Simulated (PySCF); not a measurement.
# C3H9NSi2: results and run times by method

C3H9NSi2 (SMILES C#C[SiH]([SiH3])NC) has 15 atoms, and is taken here as neutral and with spin multiplicity 1. A TDDFT calculation at the PBE0/def2-SVPD level (200 basis functions) needed 35 s in PySCF, on 1 thread of an Intel Xeon Platinum 8488C (Sapphire Rapids). Every run below took under a minute.

Neighbour distances include: Si–Si 2.31 Å, Si–N 1.73 Å, Si–C 1.87 Å, C–N 1.44 Å. TDDFT calculations with polarisability, computed with PySCF 2.14.0 (with in-house routines). Settings: density fitting. Hardware for each run: 1 thread of an Intel Xeon Platinum 8488C (Sapphire Rapids).

| Method | Basis | Lowest singlet excitation (eV) | HOMO–LUMO gap (eV) | Wall time | Notes |
| --- | --- | --- | --- | --- | --- |
| LC-ωPBE | 6-311+G(2d,p) (232 functions) | 5.95 | 10.97 | 50 s | 6 singlets and 2 triplets; Tamm–Dancoff |
| PBE0 | def2-SVPD (200 functions) | 5.13 | 6.39 | 35 s | 6 singlets and 2 triplets; also fields on a grid |

No cost ratio is given, since the runs differ in settings.

Times are wall-clock times, each measured once on a host shared with other jobs, which makes it rough. Results belong to these settings; their convergence is not shown here.
